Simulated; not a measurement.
Timings for PbBr2: PBE, PBE0 and more

PbBr2 has 3 atoms, and is taken here with a charge of −1 and with spin multiplicity 2. A run at the PBE0-D4/def2-TZVPD level (170 basis functions) finished in 4.4 s, on 4 threads of an AMD EPYC 7B13 (Zen 3), building on an earlier run. Every run below took under ten seconds.

Neighbour distances: Pb–Br 2.63 Å. Single points, computed with an electronic-structure code. Settings: def2-TZVPD (170 functions); unrestricted; no search from other starts; core potential; started from an earlier run. Hardware for each run: 4 threads of an AMD EPYC 7B13 (Zen 3).

Method     Energy (hartree)  Wall time
PBE-D4     −5340.63547       2.3 s
r²SCAN-D4  −5341.43879       5.5 s
PBE0-D4    −5340.78308       4.4 s

No ratio to PBE-D4 is drawn for r²SCAN-D4 or PBE0-D4, because of a start from an earlier run. The highest filled level lies above zero in at least one run, where the extra charge is then held only by the finite basis.

The PBE0-D4 run was launched with:
    dft run in.yaml --threads 4 --pin off --events-out ev --progress --plain --max-ram 3916MiB

Each time is the wall time of a single run on a shared host, where other jobs can slow it. The times of the program are those of a development build of December 2026. Results belong to these settings; their convergence is not shown here.
